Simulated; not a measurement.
Timings for C2H5BTe: BLYP, CCSD(T) and more

C2H5BTe has 9 atoms, and is taken here as neutral and with spin multiplicity 1. A run at the CCSD(T)/def2-TZVPP level (213 basis functions) took 56 s, on 2 threads of an Arm Neoverse V2.

Neighbour distances include: C–Te 2.21 Å, B–Te 2.32 Å, B–C 1.55 Å, C–H 1.09 Å. Single points, computed with an electronic-structure code. Settings: core potential. Each run used 2 threads of an Arm Neoverse V2.

Method     Basis                       Energy (hartree)  Correlation energy (hartree)  HOMO–LUMO gap (eV)  Dipole (D)  Wall time  Notes
BLYP-D4    def2-TZVPP (213 functions)  −372.02512        –                             3.10                –           3.0 s
revPBE-D4  def2-TZVPP (213 functions)  −372.16067        –                             3.18                –           2.7 s
B97M-V     def2-TZVPP (213 functions)  −372.12571        –                             3.55                –           12 s
r²SCAN-D4  def2-TZVPP (213 functions)  −372.16073        –                             3.52                0.98        7.0 s      also forces
HSE06-D4   def2-TZVPP (213 functions)  −371.99605        –                             4.23                –           3.9 s
PBE0-D4    def2-TZVPP (213 functions)  −372.00485        –                             4.99                –           3.4 s
ωB97X-V    def2-TZVPP (213 functions)  −372.07412        –                             9.15                –           10 s
B2PLYP     def2-TZVPP (213 functions)  −371.84217        –                             –                   –           8.0 s      7 frozen orbitals
MP2        def2-QZVPP (403 functions)  −371.45851        −1.10454                      –                   –           28 s       7 frozen orbitals
RPA@PBE    def2-TZVPP (213 functions)  −371.65375        −1.34700                      –                   –           9.5 s      7 frozen orbitals
CCSD(T)    def2-TZVPP (213 functions)  −371.29721        −0.94993                      –                   –           56 s       7 frozen orbitals

On like hardware and at like settings, B2PLYP/def2-TZVPP took about 2.7 times as long as BLYP-D4/def2-TZVPP, RPA@PBE/def2-TZVPP about 3.2 times and CCSD(T)/def2-TZVPP about 19 times. No ratio to BLYP-D4/def2-TZVPP is drawn for r²SCAN-D4/def2-TZVPP or MP2/def2-QZVPP, since the runs differ in settings.

The CCSD(T)/def2-TZVPP run was launched with:
    dft run in.yaml --threads 2 --pin off --events-out ev --progress --plain --max-ram 4352MiB

Times are wall-clock times, each measured once on a host shared with other jobs, which makes it rough. The program was a development build of December 2026, and later builds may differ in speed. Unless noted, its times include a search for a lower state from other starts. The results hold for the settings shown, and need not be converged.
